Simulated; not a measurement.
# Timings for Cd6H18Se6: PBE and PBE0

Cd6H18Se6 has 30 atoms, and is taken here as neutral and with spin multiplicity 3, which need not be its ground state. A run at the PBE0-D4/def2-TZVP level (636 basis functions) finished in 32 s, on one NVIDIA H100 GPU and 2 threads of an AMD EPYC 7R13 (Zen 3). Every run below took under a minute.

Neighbour distances: Cd–Se 2.68 to 3.12 Å, Cd–H 1.68 to 1.69 Å, Se–H 1.47 Å, H–H 0.76 Å. No bond of normal length joins Cd6H12Se6, H2, H2 and H2, which come within 2.44 Å. Single points, run with an electronic-structure code. Settings: def2-TZVP (636 functions); unrestricted; no search from other starts; density fitting; core potential. Each run used one NVIDIA H100 GPU and 2 threads of an AMD EPYC 7R13 (Zen 3).

| Method | Energy (hartree) | Wall time | Notes |
| --- | --- | --- | --- |
| PBE-D4 | −15424.59533 | 19 s | started from an earlier run |
| PBE0-D4 | −15424.99306 | 32 s |  |

No ratio is drawn from the two times, since the runs differ in settings.

The PBE0-D4 run was launched with `dft run in.yaml --threads 2 --pin off --events-out ev --progress --plain --max-ram 32768MiB --backend cuda --devices 0, --max-vram 18GiB`.

Times are wall-clock times, each measured once on a host shared with other jobs, which makes it rough. Other jobs may have used the GPU too. The times of the program are those of a development build of December 2026. The results hold for the settings shown, and need not be converged.
